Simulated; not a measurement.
# Timings for In4Al20N24: r²SCAN and HSE06

The system is an interface cell of composition In4Al20N24. A run at the HSE06 level (48 atoms, 3×4×1 k mesh) finished in 19 s, on one NVIDIA GB200 GPU and 8 threads of an Arm Neoverse V2. Every run below took under a minute.

Cell: 48 atoms, edges of 4.984, 3.114 and 33.841 Å, angles of 90°. Single points with forces, populations and analysis of states, run with an electronic-structure code. Settings: a 3×4×1 k mesh; no spin polarisation. Each one ran with one NVIDIA GB200 GPU and 8 threads of an Arm Neoverse V2.

| Method | Basis | Gap (eV) | Largest force (eV/Å) | Wall time |
| --- | --- | --- | --- | --- |
| r²SCAN | PAW, 500 eV | 1.27 | 0.147 | 2.5 s |
| HSE06 | PAW, 420 eV | 2.01 | 0.079 | 19 s |

No cost ratio is given, since the runs differ in settings.

The HSE06 run was launched with `dft run in.yaml --threads 8 --pin off --max-ram 118750MiB --runs-dir r --events-out ev --progress --plain --backend cuda --devices 0, --max-vram 170GiB`.

Each time is the wall time of a single run on a host shared with other jobs, which makes it rough. Other jobs may have used the GPU too. The program was a development build of December 2026, and later builds may differ in speed. Gaps lie between the cell's highest filled and lowest empty level on the k mesh. Results belong to these settings; their convergence is not shown here.
